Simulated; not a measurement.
# MnSi32C32: results and run times by method

The system is a supercell of composition MnSi32C32 with a charge of +2 per cell. A run at the HSE06 level (65 atoms, 1×1×1 shifted k mesh) needed 5.4 min, on 7 threads of an Arm Neoverse V2. Every run below took under ten minutes.

Cell: 65 atoms, edges of 8.714 Å, angles of 90°, 10.18 Å³ per atom. Single points with forces, populations and analysis of states, computed with an electronic-structure code. Settings: a 1×1×1 shifted k mesh; spin-polarised; symmetry off.
- r²SCAN (plane waves to 500 eV with PAW): 55 s on 7 threads of an Arm Neoverse V2; gap 1.56 eV, largest force 0.276 eV/Å, net moment 5.00 μB
- HSE06 (plane waves to 420 eV with PAW): 5.4 min on 7 threads of an Arm Neoverse V2; largest force 0.303 eV/Å
- HSE06 (plane waves to 420 eV with PAW): 18 s on one NVIDIA GB200 GPU and 8 threads of an Arm Neoverse V2; largest force 0.303 eV/Å

No ratio to r²SCAN is drawn for HSE06 (CPU) or HSE06 (GPU), since the runs differ in hardware or settings. At one k point in this cell, the results of HSE06 (CPU) and HSE06 (GPU) may be off.

The HSE06 (CPU) run was launched with `dft run in.yaml --threads 7 --pin off --max-ram 26600MiB --runs-dir r --events-out ev --progress --plain`.

Each time is the wall time of a single run on a shared host, where other jobs can slow it. Other jobs may have used the GPU too. The times of the program are those of a development build of December 2026. With spin, its times can include a search for a lower state. Gaps lie between the cell's highest filled and lowest empty level on the k mesh. The 1×1×1 mesh is coarse, and a denser one would cost more. The results hold for the settings shown, and need not be converged.
